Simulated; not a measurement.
# What r²SCAN and PBE0 cost for C6H5ClS

C6H5ClS (SMILES C=Cc1sccc1Cl) has 13 atoms, and is taken here as neutral and with spin multiplicity 3, which need not be its ground state. A run at the PBE0/def2-SVPD level (214 basis functions) needed 32 s, on 2 threads of an Arm Neoverse V2.

Neighbour distances: C–Cl 1.74 Å, C–S 1.73 to 1.75 Å, C–C 1.34 to 1.45 Å, C–H 1.09 Å. Single point, run with an electronic-structure code. Settings: def2-SVPD (214 functions); unrestricted. PBE0 took 32 s on 2 threads of an Arm Neoverse V2. Result: energy −1088.92862 hartree.

Another geometry was used too. Neighbour distances: C–Cl 1.72 Å, C–S 1.72 to 1.74 Å, C–C 1.33 to 1.44 Å, C–H 1.07 to 1.08 Å. Single point, computed with an electronic-structure code. Settings: def2-SVP (145 functions); unrestricted; no search from other starts. r²SCAN-D4 took 9.9 s on 2 threads of an Arm Neoverse V2. Result: energy −1089.28421 hartree.

The PBE0/def2-SVPD run was launched with `dft run input.yaml --threads 2 --pin off --max-ram 5220MiB --events-out events.jsonl --progress --plain --runs-dir runs`.

Times are wall-clock times, each measured once on a shared host, where other jobs can slow it. The times of the program are those of a development build of December 2026. Unless noted, its times include a search for a lower state from other starts. The results hold for the settings shown, and need not be converged.
